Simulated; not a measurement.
# The cost of calculations on Li3Sn2

Li3Sn2 has 5 atoms, and is taken here with a charge of +1 and with spin multiplicity 1. A run at the PBE0-D4/def2-TZVP level (142 basis functions) finished in 2.7 s, on 2 threads of an Arm Neoverse V2, building on an earlier run. Every run below took under ten seconds.

Neighbour distances: Sn–Sn 2.60 Å, Li–Sn 2.68 to 2.91 Å. Single points, computed with an electronic-structure code. Settings: def2-TZVP (142 functions); no search from other starts; core potential; started from an earlier run. Each run used 2 threads of an Arm Neoverse V2.
- PBE-D4: 2.0 s; energy −451.00512 hartree, HOMO–LUMO gap 1.72 eV
- PBE0-D4: 2.7 s; energy −451.02982 hartree, HOMO–LUMO gap 3.01 eV

No ratio is drawn from the two times, because of a start from an earlier run.

The PBE0-D4 run was launched with `dft run in.yaml --threads 2 --pin off --events-out ev --progress --plain --max-ram 4352MiB`.

Times are wall-clock times, each measured once on a host shared with other jobs, which makes it rough. The program was a development build of December 2026, and later builds may differ in speed. Results belong to these settings; their convergence is not shown here.
